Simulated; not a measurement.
# How long does RPA@PBE take for Zn3F4?

Zn3F4 has 7 atoms, and is taken here with a charge of +1 and with spin multiplicity 2. A run at the RPA@PBE/def2-TZVP level (268 basis functions) took 35 s, on 4 threads of an AMD EPYC, building on an earlier run. Every run below took under five minutes.

Neighbour distances: Zn–Zn 2.97 to 3.02 Å, Zn–F 1.73 to 2.13 Å. Single points, run with an electronic-structure code. Settings: def2-TZVP (268 functions); unrestricted; no search from other starts; started from an earlier run. Each run used 4 threads of an AMD EPYC.

| Method | Energy (hartree) | Correlation energy (hartree) | Wall time | Notes |
| --- | --- | --- | --- | --- |
| LDA | −5726.41250 | – | 7.5 s |  |
| PBE-D4 | −5736.44139 | – | 13 s | also forces |
| r²SCAN-D4 | −5737.42410 | – | 26 s |  |
| LC-ωPBE | −5736.71123 | – | 19 s |  |
| PBE0-D4 | −5736.49669 | – | 25 s |  |
| ωB97X-V | −5736.97992 | – | 62 s |  |
| MP2 | −5733.50120 | −2.21100 | 32 s | 31 frozen orbitals |
| RPA@PBE | −5734.09937 | −2.99347 | 35 s | 31 frozen orbitals |

No ratio to PBE-D4 is drawn for the higher levels, since the runs differ in settings.

The RPA@PBE run was launched with `dft run in.yaml --threads 4 --pin off --events-out ev --progress --plain --max-ram 8704MiB`.

Times are wall-clock times, each measured once on a shared host, where other jobs can slow it. The program was a development build of December 2026, and later builds may differ in speed. Results belong to these settings; their convergence is not shown here.
